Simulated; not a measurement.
# What PBE0 and CCSD(T) cost for CH2Si2

CH2Si2 has 5 atoms, and is taken here as neutral and with spin multiplicity 1. A run at the CCSD(T)/def2-TZVPP level (143 basis functions) needed 22 s, on 1 thread of an Arm Neoverse V2. Every run below took under a minute.

Neighbour distances: Si–Si 2.55 Å, Si–C 1.78 Å, Si–H 1.70 Å, C–H 1.09 Å. Single points, run with an electronic-structure code. Each run used 1 thread of an Arm Neoverse V2.
- PBE0 (def2-TZVPD, 141 functions; also forces): 4.2 s; energy −617.95226 hartree, HOMO–LUMO gap 4.87 eV, dipole 0.31 D
- CCSD(T) (def2-TZVPP, 143 functions; 11 frozen orbitals): 22 s; energy −617.26296 hartree, correlation energy −0.42407 hartree

No cost ratio is given, since the runs differ in settings.

The CCSD(T)/def2-TZVPP run was launched with `dft run input.yaml --threads 1 --pin off --max-ram 2610MiB --events-out events.jsonl --progress --plain --runs-dir runs`.

Times are wall-clock times, each measured once on a shared host, where other jobs can slow it. The times of the program are those of a development build of December 2026. Unless noted, its times include a search for a lower state from other starts. The results hold for the settings shown, and need not be converged.
